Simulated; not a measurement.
# What LDA and CCSD(T) cost for C2H6SeSi

C2H6SeSi (SMILES CC([SiH3])=[Se]) has 10 atoms, and is taken here as neutral and with spin multiplicity 1. A run at the CCSD(T)/def2-TZVPP level (236 basis functions) took 2.8 min, on 4 threads of an Arm Neoverse V1. Every run below took under five minutes.

Neighbour distances include: C–Se 1.76 Å, Si–C 1.88 Å, C–C 1.49 Å, Si–H 1.48 to 1.49 Å. Single points, computed with an electronic-structure code. Hardware for each run: 4 threads of an Arm Neoverse V1.

| Method | Basis | Energy (hartree) | Correlation energy (hartree) | HOMO–LUMO gap (eV) | Dipole (D) | Wall time | Notes |
| --- | --- | --- | --- | --- | --- | --- | --- |
| LDA | def2-TZVPP (236 functions) | −2765.52723 | – | 1.44 | – | 1.8 s |  |
| BLYP-D4 | def2-TZVPP (236 functions) | −2770.88170 | – | 1.47 | – | 2.9 s |  |
| B97M-V | def2-TZVPP (236 functions) | −2770.36214 | – | 1.96 | – | 12 s |  |
| r²SCAN-D4 | def2-TZVPP (236 functions) | −2770.78547 | – | 1.74 | 2.10 | 6.0 s | also forces |
| HSE06-D4 | def2-TZVPP (236 functions) | −2770.36257 | – | 2.67 | – | 4.8 s |  |
| PBE0-D4 | def2-TZVPP (236 functions) | −2770.37153 | – | 3.44 | – | 3.6 s |  |
| r²SCANh-D4 | def2-TZVPP (236 functions) | −2770.77684 | – | 2.48 | – | 8.5 s |  |
| PBE-QIDH | def2-TZVPP (236 functions) | −2769.95072 | – | – | – | 7.0 s | 16 frozen orbitals |
| MP2 | def2-QZVPP (453 functions) | −2769.13720 | −1.06749 | – | – | 33 s | 16 frozen orbitals |
| RPA@PBE | def2-TZVPP (236 functions) | −2769.17400 | −1.22159 | – | – | 7.0 s | 16 frozen orbitals |
| CCSD(T) | def2-TZVPP (236 functions) | −2768.81694 | −0.80722 | – | – | 2.8 min | 16 frozen orbitals |

On like hardware and at like settings, PBE-QIDH/def2-TZVPP took about 3.9 times as long as LDA/def2-TZVPP, RPA@PBE/def2-TZVPP about 3.9 times and CCSD(T)/def2-TZVPP about 92 times. No ratio to LDA/def2-TZVPP is drawn for r²SCAN-D4/def2-TZVPP or MP2/def2-QZVPP, since the runs differ in settings.

The CCSD(T)/def2-TZVPP run was launched with `dft run in.yaml --threads 4 --pin off --events-out ev --progress --plain --max-ram 10444MiB`.

Each time is the wall time of a single run on a shared host, where other jobs can slow it. The times of the program are those of a development build of December 2026. Unless noted, its times include a search for a lower state from other starts. The results hold for the settings shown, and need not be converged.
